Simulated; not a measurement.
What PBE and RPA@PBE cost for Al7As7

Al7As7 has 14 atoms, and is taken here as neutral and with spin multiplicity 1. A run at the RPA@PBE/def2-SVP level (350 basis functions) took 28 s, on one NVIDIA H100 GPU and 2 threads of an AMD EPYC 7R13 (Zen 3), building on an earlier run.

Neighbour distances: Al–As 2.33 to 2.79 Å, Al–Al 2.68 to 3.00 Å. Single points, computed with an electronic-structure code. Settings: no search from other starts.

Method     Basis                      Energy (hartree)  Correlation energy (hartree)  HOMO–LUMO gap (eV)  Dipole (D)  Wall time  Hardware                                            Notes
PBE-D4     def2-SVP (350 functions)   −17342.99433      –                             0.98                –           44 s       1 × NVIDIA H100 + 2 threads, AMD EPYC 7R13 (Zen 3)  started from an earlier run
r²SCAN-D4  def2-TZVP (595 functions)  −17348.52381      –                             1.19                2.41        26 s       1 × NVIDIA H100 + 2 threads, AMD EPYC 7R13 (Zen 3)  density fitting; started from an earlier run; also forces
HF         STO-3G (189 functions)     −17138.54196      –                             7.72                –           18 s       2 threads, AMD EPYC 7R13 (Zen 3)
PBE0-D4    def2-SVP (350 functions)   −17343.58981      –                             2.20                –           25 s       1 × NVIDIA H100 + 2 threads, AMD EPYC 7R13 (Zen 3)  started from an earlier run
B2PLYP     def2-TZVP (595 functions)  −17345.29179      –                             –                   –           25 s       1 × NVIDIA H100 + 2 threads, AMD EPYC 7R13 (Zen 3)  98 frozen orbitals; density fitting; started from an earlier run
MP2        def2-SVP (350 functions)   −17332.81430      −2.05676                      –                   –           18 s       1 × NVIDIA H100 + 2 threads, AMD EPYC 7R13 (Zen 3)  98 frozen orbitals; started from an earlier run
RPA@PBE    def2-SVP (350 functions)   −17333.54745      −2.97667                      –                   –           28 s       1 × NVIDIA H100 + 2 threads, AMD EPYC 7R13 (Zen 3)  98 frozen orbitals; started from an earlier run

No ratio to PBE-D4/def2-SVP is drawn for the higher levels, because of different settings or a start from an earlier run. A busy host probably lengthened several of these runs.

The RPA@PBE/def2-SVP run was launched with:
    dft run in.yaml --threads 2 --pin off --events-out ev --progress --plain --max-ram 32768MiB --backend cuda --devices 0, --max-vram 18GiB

Each time is the wall time of a single run on a host shared with other jobs, which makes it rough. Other jobs may have used the GPU too. The times of the program are those of a development build of December 2026. Results belong to these settings; their convergence is not shown here.
